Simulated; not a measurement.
C3H8F3NTi: results and run times by method

C3H8F3NTi has 16 atoms, and is taken here with a charge of +1 and with spin multiplicity 2. A run at the PBE0-D4/def2-TZVP level (310 basis functions) took 23 s, on 4 threads of an Arm Neoverse V2. Every run below took under a minute.

Neighbour distances include: Ti–F 1.74 to 1.76 Å, Ti–N 1.83 Å, Ti–C 2.77 to 2.95 Å, C–N 1.44 to 1.45 Å. Single points, computed with an electronic-structure code. Settings: def2-TZVP (310 functions); unrestricted; no search from other starts. Each run used 4 threads of an Arm Neoverse V2.

Method     Energy (hartree)  Wall time  Notes
PBE-D4     −1322.30692       11 s       started from an earlier run
r²SCAN-D4  −1322.77369       23 s       started from an earlier run
PBE0-D4    −1322.31376       23 s

No ratio to PBE-D4 is drawn for r²SCAN-D4 or PBE0-D4, because of different settings or a start from an earlier run.

The PBE0-D4 run was launched with:
    dft run in.yaml --threads 4 --pin off --events-out ev --progress --plain --max-ram 4787MiB

Times are wall-clock times, each measured once on a host shared with other jobs, which makes it rough. The program was a development build of December 2026, and later builds may differ in speed. Results belong to these settings; their convergence is not shown here.
